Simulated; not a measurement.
# Timings for Zn2Ga2O3: PBE and r²SCAN

The system is a crystal of composition Zn2Ga2O3. A run at the r²SCAN level (7 atoms, 12×12×4 k mesh) finished in 36 s, on 1 thread of an Intel Xeon at 2.7 GHz. Every run below took under a minute.

Cell: 7 atoms, space group P-3m1, edges of 2.981, 2.981 and 12.868 Å, angles of 90°, 90° and 120°, 14.14 Å³ per atom. Single points with forces and stress, run with an electronic-structure code. Settings: no spin polarisation. Each run used 1 thread of an Intel Xeon at 2.7 GHz.
- PBE (plane waves to 420 eV with PAW; 12×12×2 mesh): 12 s; no gap, pressure 0.0 GPa, largest force 0.020 eV/Å
- r²SCAN (plane waves to 500 eV with PAW; 12×12×4 mesh): 36 s; no gap, pressure −5.8 GPa, largest force 0.547 eV/Å

No ratio is drawn from the two times, since the runs differ in settings.

The r²SCAN run was launched with `dft run input.yaml --threads 1 --pin off --max-ram 2560MiB --backend cpu --events-out ev --progress --plain --runs-dir out`.

Times are wall-clock times, each measured once on a shared host, where other jobs can slow it. The program was a development build of December 2026, and later builds may differ in speed. Results belong to these settings; their convergence is not shown here.
